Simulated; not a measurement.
WAl2: results and run times by method

The system is a crystal of composition WAl2. A relaxation of cell and atoms at the r²SCAN level (3 atoms, 18×18×18 k mesh) took 4.1 min, on 1 thread of an Intel Xeon Platinum 8375C (Ice Lake). Every run below took under five minutes.

Starting cell: 3 atoms, space group I4/mmm, edges of 4.672 Å, angles of 138.3°, 138.3° and 60.4°, 14.86 Å³ per atom. Relaxation of cell and atoms, computed with an electronic-structure code. Further output: fields on a grid. Settings: plane waves to 500 eV with PAW; an 18×18×18 k mesh; no spin polarisation. r²SCAN took 4.1 min on 1 thread of an Intel Xeon Platinum 8375C (Ice Lake). Result: relaxed volume 15.17 Å³/atom, no gap.

Starting cell: 3 atoms, space group I4/mmm, edges of 4.972 Å, angles of 141.9°, 141.9° and 55°, 15.51 Å³ per atom. Relaxation of cell and atoms, run with an electronic-structure code. Settings: plane waves to 420 eV with PAW; a 20×20×20 k mesh; no spin polarisation. PBE took 1.7 min on 1 thread of an Arm Neoverse V1. Result: relaxed volume 15.46 Å³/atom, no gap.

The r²SCAN run was launched with:
    dft run input.yaml --threads 1 --pin off --max-ram 2560MiB --backend cpu --events-out ev --progress --plain --runs-dir out

Times are wall-clock times, each measured once on a host shared with other jobs, which makes it rough. The program was a development build of December 2026, and later builds may differ in speed. The results hold for the settings shown, and need not be converged.
